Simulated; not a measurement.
# What r²SCAN and PBE0 cost for GeSi2H6

GeSi2H6 (SMILES [SiH2]=[GeH][SiH3]) has 9 atoms, and is taken here as neutral and with spin multiplicity 1. A run at the PBE0/def2-TZVPD level (194 basis functions) needed 2.8 s, on 2 threads of an Arm Neoverse V2. Every run below took under ten seconds.

Neighbour distances: Ge–Si 2.30 to 2.40 Å, Ge–H 1.60 Å, Si–H 1.47 to 1.48 Å. Single points, computed with an electronic-structure code. Hardware for each run: 2 threads of an Intel Xeon at 2.7 GHz.
- r²SCAN-D4 (def2-SVP, 98 functions; no search from other starts): 1.6 s; energy −2659.02033 hartree
- HF (STO-3G, 42 functions): 0.29 s; energy −2626.35247 hartree

No cost ratio is given, since the runs differ in settings.

Another geometry was used too. Neighbour distances: Ge–Si 2.29 to 2.40 Å, Ge–H 1.53 Å, Si–H 1.48 to 1.49 Å. Single point, run with an electronic-structure code. Settings: def2-TZVPD (194 functions); no search from other starts. PBE0 took 2.8 s on 2 threads of an Arm Neoverse V2. Result: energy −2659.04506 hartree.

The PBE0/def2-TZVPD run was launched with `dft run input.yaml --threads 2 --pin off --max-ram 4350MiB --events-out events.jsonl --progress --plain --runs-dir runs`.

Each time is the wall time of a single run on a shared host, where other jobs can slow it. The times of the program are those of a development build of December 2026. Unless noted, its times include a search for a lower state from other starts. The results hold for the settings shown, and need not be converged.
